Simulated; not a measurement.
Be5Se5 at 3 levels of theory: results, times and hardware

Be5Se5 has 10 atoms, and is taken here with a charge of −1 and with spin multiplicity 2. A run at the PBE0-D4/def2-TZVP level (335 basis functions) finished in 56 s, on 4 threads of an Arm Neoverse V2. Every run below took under a minute.

Neighbour distances: Be–Se 1.99 to 2.25 Å, Be–Be 2.33 to 2.35 Å. Single points, run with an electronic-structure code. Settings: def2-TZVP (335 functions); unrestricted; no search from other starts. Hardware for each run: 4 threads of an Arm Neoverse V2.

Method     Energy (hartree)  Wall time  Notes
PBE-D4     −12080.14003      22 s       started from an earlier run
r²SCAN-D4  −12081.98306      57 s       started from an earlier run
PBE0-D4    −12080.55529      56 s

No ratio to PBE-D4 is drawn for r²SCAN-D4 or PBE0-D4, because of different settings or a start from an earlier run. The highest filled level lies above zero in at least one run, where the extra charge is then held only by the finite basis.

The PBE0-D4 run was launched with:
    dft run in.yaml --threads 4 --pin off --events-out ev --progress --plain --max-ram 6963MiB

Each time is the wall time of a single run on a shared host, where other jobs can slow it. The program was a development build of December 2026, and later builds may differ in speed. The results hold for the settings shown, and need not be converged.
